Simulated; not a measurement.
What PBE and r²SCAN cost for AgIn5Te8

The system is a crystal of composition AgIn5Te8. A run at the r²SCAN level (14 atoms, 4×4×4 k mesh) needed 3.7 min, on 4 threads of an Arm Neoverse N1. Every run below took under five minutes.

Cell: 14 atoms, space group C2, edges of 7.721, 7.721 and 8.965 Å, angles of 90.1°, 90.1° and 109.1°, 36.08 Å³ per atom. Single points with forces, stress, Bader charges and fields on a grid, computed with an electronic-structure code. Settings: plane waves to 500 eV with PAW; a 4×4×4 k mesh; no spin polarisation. Each run used 4 threads of an Arm Neoverse N1.

Method  Gap (eV)  Pressure (GPa)  Largest force (eV/Å)  Wall time
PBE     0.24      1.1             0.208                 3.2 min
r²SCAN  0.55      −0.1            0.030                 3.7 min

No ratio is drawn from the two times, since the runs differ in settings. The gap is 0.31 eV wider with r²SCAN than with PBE.

The r²SCAN run was launched with:
    dft run input.yaml --threads 4 --pin off --max-ram 8192MiB --backend cpu --events-out ev --progress --plain --runs-dir out

Each time is the wall time of a single run on a shared host, where other jobs can slow it. The times of the program are those of a development build of December 2026. Gaps are read on the k mesh, which can miss the band edges. The results hold for the settings shown, and need not be converged.
